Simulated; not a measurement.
# How long does RPA@PBE take for Co6?

Co6 has 6 atoms, and is taken here with a charge of +1 and with spin multiplicity 12, which need not be its ground state. A run at the RPA@PBE/def2-TZVP level (270 basis functions) finished in 68 s, on 4 threads of an Arm Neoverse V2, building on an earlier run.

Neighbour distances: Co–Co 2.18 to 2.40 Å. Single points, computed with an electronic-structure code. Settings: unrestricted; no search from other starts; started from an earlier run. Each one ran with 4 threads of an Arm Neoverse V2.
- PBE-D4 (def2-SVP, 186 functions; also forces): 56 s; energy −8294.00790 hartree
- r²SCAN-D4 (def2-SVP, 186 functions): 2.7 min; energy −8295.26091 hartree
- PBE0-D4 (def2-SVP, 186 functions): 3.3 min; energy −8293.83250 hartree
- MP2 (def2-TZVP, 270 functions; 30 frozen orbitals): 4.1 min; energy −8291.16780 hartree, correlation energy −3.42282 hartree
- RPA@PBE (def2-TZVP, 270 functions; 30 frozen orbitals): 68 s; energy −8292.14104 hartree, correlation energy −5.83703 hartree

No ratio to PBE-D4/def2-SVP is drawn for the higher levels, since the runs differ in settings. ⟨S²⟩ of the unrestricted determinant reaches 37.75, against 35.75 for a pure spin state.

The RPA@PBE/def2-TZVP run was launched with `dft run in.yaml --threads 4 --pin off --events-out ev --progress --plain --max-ram 4787MiB`.

Times are wall-clock times, each measured once on a shared host, where other jobs can slow it. The times of the program are those of a development build of December 2026. The results hold for the settings shown, and need not be converged.
